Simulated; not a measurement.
# How long does HSE06 take for Ga31BAs32?

The system is a periodic cell of composition Ga31BAs32. A run at the HSE06 level (64 atoms, 1×1×1 k mesh) finished in 31 s, on one NVIDIA GB200 GPU and 8 threads of an Arm Neoverse V2. Every run below took under a minute.

Cell: 64 atoms, edges of 11.262 Å, angles of 90°, 22.32 Å³ per atom. Single point with forces, populations and analysis of states, computed with an electronic-structure code. Settings: plane waves to 420 eV with PAW; a 1×1×1 k mesh; no spin polarisation. HSE06 took 31 s on one NVIDIA GB200 GPU and 8 threads of an Arm Neoverse V2. Result: gap 1.44 eV, largest force 0.149 eV/Å.

Starting cell: 64 atoms, space group P1, edges of 11.266 Å, angles of 90°, 22.35 Å³ per atom. Relaxation of the atoms and part of the cell, computed with an electronic-structure code. Further output: populations. Settings: plane waves to 420 eV with PAW; a 1×1×1 shifted k mesh; no spin polarisation; symmetry off. PBEsol took 7.4 s on one NVIDIA GB200 GPU and 8 threads of an Arm Neoverse V2. Result: relaxed volume 22.32 Å³/atom, gap 1.24 eV.

The HSE06 run was launched with `dft run in.yaml --threads 8 --pin off --max-ram 118750MiB --runs-dir r --events-out ev --progress --plain --backend cuda --devices 0, --max-vram 170GiB`.

Times are wall-clock times, each measured once on a shared host, where other jobs can slow it. Other jobs may have used the GPU too. The times of the program are those of a development build of December 2026. Gaps are read on the k mesh, which can miss the band edges. The results hold for the settings shown, and need not be converged.
